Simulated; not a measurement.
# CH4ClNO2W: results and run times by method

CH4ClNO2W (SMILES C[N]=[W](=[O])([OH])[Cl]) has 10 atoms, and is taken here as neutral and with spin multiplicity 1. A run at the CCSD(T)/def2-TZVPP level (278 basis functions) took 2.4 min, on 4 threads of an Intel Xeon 6975P-C (Granite Rapids).

Neighbour distances include: W–Cl 2.29 Å, W–O 1.70 to 1.89 Å, W–N 1.74 Å, C–N 1.42 Å. Single points, computed with an electronic-structure code. Settings: core potential. Hardware for each run: 4 threads of an Intel Xeon 6975P-C (Granite Rapids).

| Method | Basis | Energy (hartree) | Correlation energy (hartree) | HOMO–LUMO gap (eV) | Dipole (D) | Wall time | Notes |
| --- | --- | --- | --- | --- | --- | --- | --- |
| LDA | def2-TZVPP (278 functions) | −769.87471 | – | 4.00 | – | 1.2 s |  |
| BLYP-D4 | def2-TZVPP (278 functions) | −773.29923 | – | 4.04 | – | 2.2 s |  |
| B97M-V | def2-TZVPP (278 functions) | −773.15974 | – | 4.54 | – | 7.0 s |  |
| r²SCAN-D4 | def2-TZVPP (278 functions) | −773.22549 | – | 4.43 | 3.71 | 4.2 s | also forces |
| HSE06-D4 | def2-TZVPP (278 functions) | −772.88132 | – | 5.40 | – | 3.0 s |  |
| LC-ωPBE | def2-TZVPP (278 functions) | −773.05551 | – | 11.01 | – | 3.0 s |  |
| PBE0-D4 | def2-TZVPP (278 functions) | −772.90115 | – | 6.17 | – | 3.4 s |  |
| PBE-QIDH | def2-TZVPP (278 functions) | −772.68131 | – | – | – | 6.0 s | 9 frozen orbitals |
| MP2 | def2-QZVPP (499 functions) | −772.26855 | −1.71470 | – | – | 20 s | 9 frozen orbitals |
| RPA@PBE | def2-TZVPP (278 functions) | −772.73194 | −2.29881 | – | – | 7.0 s | 9 frozen orbitals |
| CCSD(T) | def2-TZVPP (278 functions) | −772.14254 | −1.61374 | – | – | 2.4 min | 9 frozen orbitals |

With matching settings and hardware, PBE-QIDH/def2-TZVPP took about 4.8 times as long as LDA/def2-TZVPP, RPA@PBE/def2-TZVPP about 5.6 times and CCSD(T)/def2-TZVPP about 110 times. No ratio to LDA/def2-TZVPP is drawn for r²SCAN-D4/def2-TZVPP or MP2/def2-QZVPP, since the runs differ in settings.

The CCSD(T)/def2-TZVPP run was launched with `dft run in.yaml --threads 4 --pin off --events-out ev --progress --plain --max-ram 11315MiB`.

Times are wall-clock times, each measured once on a shared host, where other jobs can slow it. The times of the program are those of a development build of December 2026. Unless noted, its times include a search for a lower state from other starts. Results belong to these settings; their convergence is not shown here.
